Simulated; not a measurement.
# How long does r²SCAN take for BGeNF2?

BGeNF2 (SMILES B#[N+][Ge-]([F])[F]) has 5 atoms, and is taken here as neutral and with spin multiplicity 1. A run at the r²SCAN-D4/def2-SVP level (88 basis functions) needed 1.6 s, on 1 thread of an Intel Xeon 6975P-C (Granite Rapids).

Neighbour distances: Ge–F 1.83 Å, Ge–N 2.13 Å, B–N 1.22 Å. Single points, run with an electronic-structure code. Each one ran with 1 thread of an Intel Xeon 6975P-C (Granite Rapids).

| Method | Basis | Energy (hartree) | HOMO–LUMO gap (eV) | Wall time | Notes |
| --- | --- | --- | --- | --- | --- |
| r²SCAN-D4 | def2-SVP (88 functions) | −2355.58172 | 0.74 | 1.6 s | no search from other starts |
| HF | STO-3G (38 functions) | −2325.69748 | – | 0.20 s |  |

No ratio is drawn from the two times, since the runs differ in settings.

The r²SCAN-D4/def2-SVP run was launched with `dft run input.yaml --threads 1 --pin off --max-ram 2610MiB --events-out events.jsonl --progress --plain --runs-dir runs`.

Times are wall-clock times, each measured once on a shared host, where other jobs can slow it. The times of the program are those of a development build of December 2026. Unless noted, its times include a search for a lower state from other starts. The results hold for the settings shown, and need not be converged.
